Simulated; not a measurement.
# The cost of calculations on Y2Hf6O15

The system is a periodic cell of composition Y2Hf6O15. A relaxation of cell and atoms at the r²SCAN level (23 atoms, 2×4×4 k mesh) needed 15 min, on 8 threads of an Intel Xeon Platinum 8259CL (Cascade Lake).

Starting cell: 23 atoms, space group P1, edges of 10.439, 5.005 and 5.033 Å, angles of 90°, 11.43 Å³ per atom. Relaxations of cell and atoms, computed with an electronic-structure code. Settings: a 2×4×4 k mesh; no spin polarisation.

| Method | Basis | Relaxed volume (Å³/atom) | Gap (eV) | Wall time | Hardware |
| --- | --- | --- | --- | --- | --- |
| PBE | PAW (an earlier set), 420 eV | 12.64 | 3.24 | 4.5 min | 10 threads, Intel Xeon at 2.6 GHz (Ice Lake) |
| PBEsol | PAW (an earlier set), 420 eV | 11.80 | 4.12 | 8.9 min | 10 threads, Intel Xeon at 2.6 GHz (Ice Lake) |
| r²SCAN | PAW (an earlier set), 500 eV | 12.25 | 4.66 | 15 min | 8 threads, Intel Xeon Platinum 8259CL (Cascade Lake) |

No ratio to PBE is drawn for r²SCAN, since the runs differ in hardware and settings.

The r²SCAN run was launched with `dft run input.yaml --threads 8 --pin off --max-ram 24576MiB --backend cpu --events-out ev --progress --plain --runs-dir out`.

Times are wall-clock times, each measured once on a host shared with other jobs, which makes it rough. The times of the program are those of a development build of December 2026. Gaps are read on the k mesh, which can miss the band edges. The results hold for the settings shown, and need not be converged.
